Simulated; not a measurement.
# NH2Te at 6 levels of theory: results, times and hardware

NH2Te (SMILES N[Te]) has 4 atoms, and is taken here as neutral and with spin multiplicity 2. A run at the CCSD(T)/def2-TZVPP level (109 basis functions) needed 25 s, on 2 threads of an Intel Xeon Platinum 8259CL (Cascade Lake). Every run below took under a minute.

Neighbour distances: N–Te 1.97 Å, N–H 1.01 Å. Single points, computed with an electronic-structure code. Settings: def2-TZVPP (109 functions); unrestricted; core potential. Hardware for each run: 2 threads of an Intel Xeon Platinum 8259CL (Cascade Lake).
- PBE-D4: 5.5 s; energy −323.91263 hartree
- r²SCAN-D4: 10 s; energy −324.05617 hartree
- B3LYP-D4: 3.6 s; energy −324.07903 hartree
- PBE0-D4: 3.9 s; energy −323.93040 hartree
- ωB97M-V: 20 s; energy −323.93128 hartree
- CCSD(T) (5 frozen orbitals): 25 s; energy −323.29344 hartree, correlation energy −0.66422 hartree

No ratio to PBE-D4 is drawn for the higher levels, because of different settings or searches for a lower state.

The CCSD(T) run was launched with `dft run in.yaml --threads 2 --pin off --events-out ev --progress --plain --max-ram 4352MiB`.

Each time is the wall time of a single run on a shared host, where other jobs can slow it. The program was a development build of December 2026, and later builds may differ in speed. Unless noted, its times include a search for a lower state from other starts. The results hold for the settings shown, and need not be converged.
